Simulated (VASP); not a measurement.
What PBE and r²SCAN cost for CaCoO3

The system is a crystal of composition CaCoO3. A run at the r²SCAN level (5 atoms, 6×6×6 k mesh) needed 5.1 min in VASP, with 1 MPI rank on an AMD EPYC 7R13 (Zen 3). Every run below took under ten minutes.

Cell: 5 atoms, space group Pm-3m, edges of 3.763 Å, angles of 90°, 10.66 Å³ per atom. Single points with populations, run with VASP 6.6.1. Settings: plane waves to 600 eV with PAW (Ca_sv, Co, O); spin-polarised.

Method  k mesh  Gap (eV)  Pressure (GPa)  Net moment (μB)  Wall time  Hardware
PBE     7×7×7   none      −1.8            2.23             78 s       1 MPI rank, AMD EPYC 7R13 (Zen 3)
revPBE  4×4×4   none      2.1             2.20             30 s       1 MPI rank, Intel Xeon Platinum 8488C (Sapphire Rapids)

No ratio is drawn from the two times, since the runs differ in hardware and settings.

Another cell: 5 atoms, space group Pm-3m, edges of 3.826 Å, angles of 90°, 11.20 Å³ per atom. Single point with populations and fields on a grid, computed with VASP 6.6.1. Settings: plane waves to 660 eV with PAW (Ca_sv, Co, O); a 6×6×6 k mesh; spin-polarised. r²SCAN took 5.1 min with 1 MPI rank on an AMD EPYC 7R13 (Zen 3). Result: no gap, pressure −11.2 GPa, net moment 3.10 μB.

The time of r²SCAN includes a first step with PBE, which took 82 s. A busy host probably lengthened the run of r²SCAN.

Each step of the r²SCAN run was launched with:
    mpirun -np 1 vasp_std > vasp.out

Each time is the wall time of a single run on a host shared with other jobs, which makes it rough. Results belong to these settings; their convergence is not shown here.
